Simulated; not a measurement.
# The cost of calculations on C6H16O4Zr

C6H16O4Zr (SMILES CC[O][Zr]([OH])([O]CC)[O]CC) has 27 atoms, and is taken here as neutral and with spin multiplicity 1. A run at the CCSD(T)/def2-TZVPP level (590 basis functions) needed 84 s, on one NVIDIA H100 GPU and 11 threads of an AMD EPYC 7R13 (Zen 3). Every run below took under five minutes.

Neighbour distances include: Zr–O 1.92 to 1.94 Å, C–O 1.39 Å, C–C 1.51 Å, O–H 0.95 Å. Single points, run with an electronic-structure code. Settings: core potential. Each one ran with one NVIDIA H100 GPU and 11 threads of an AMD EPYC 7R13 (Zen 3).

| Method | Basis | Energy (hartree) | Correlation energy (hartree) | HOMO–LUMO gap (eV) | Dipole (D) | Wall time | Notes |
| --- | --- | --- | --- | --- | --- | --- | --- |
| BLYP-D4 | def2-TZVPP (590 functions) | −586.53773 | – | 5.41 | – | 3.1 s |  |
| revPBE-D4 | def2-TZVPP (590 functions) | −586.62473 | – | 5.46 | – | 3.1 s |  |
| B97M-V | def2-TZVPP (590 functions) | −586.63055 | – | 5.93 | – | 4.1 s |  |
| r²SCAN-D4 | def2-TZVPP (590 functions) | −586.43994 | – | 6.33 | 0.41 | 3.3 s | also forces |
| HSE06-D4 | def2-TZVPP (590 functions) | −586.06018 | – | 6.89 | – | 3.2 s |  |
| PBE0-D4 | def2-TZVPP (590 functions) | −586.09108 | – | 7.62 | – | 3.1 s |  |
| r²SCANh-D4 | def2-TZVPP (590 functions) | −586.39559 | – | 7.08 | – | 3.4 s |  |
| PBE-QIDH | def2-TZVPP (590 functions) | −585.94774 | – | – | – | 3.8 s | 10 frozen orbitals |
| MP2 | def2-QZVPP (1131 functions) | −585.57103 | −2.54730 | – | – | 7.0 s | 10 frozen orbitals |
| RPA@PBE | def2-TZVPP (590 functions) | −586.58150 | −3.73439 | – | – | 4.8 s | 10 frozen orbitals |
| CCSD(T) | def2-TZVPP (590 functions) | −585.50847 | −2.51467 | – | – | 84 s | 10 frozen orbitals |

No ratio to BLYP-D4/def2-TZVPP is drawn for the higher levels, because of different settings or a GPU on a shared host.

The CCSD(T)/def2-TZVPP run was launched with `dft run in.yaml --threads 11 --pin off --events-out ev --progress --plain --max-ram 166912MiB --backend cuda --devices 0, --max-vram 75GiB`.

Each time is the wall time of a single run on a shared host, where other jobs can slow it. The program was a development build of December 2026, and later builds may differ in speed. Unless noted, its times include a search for a lower state from other starts. The results hold for the settings shown, and need not be converged.
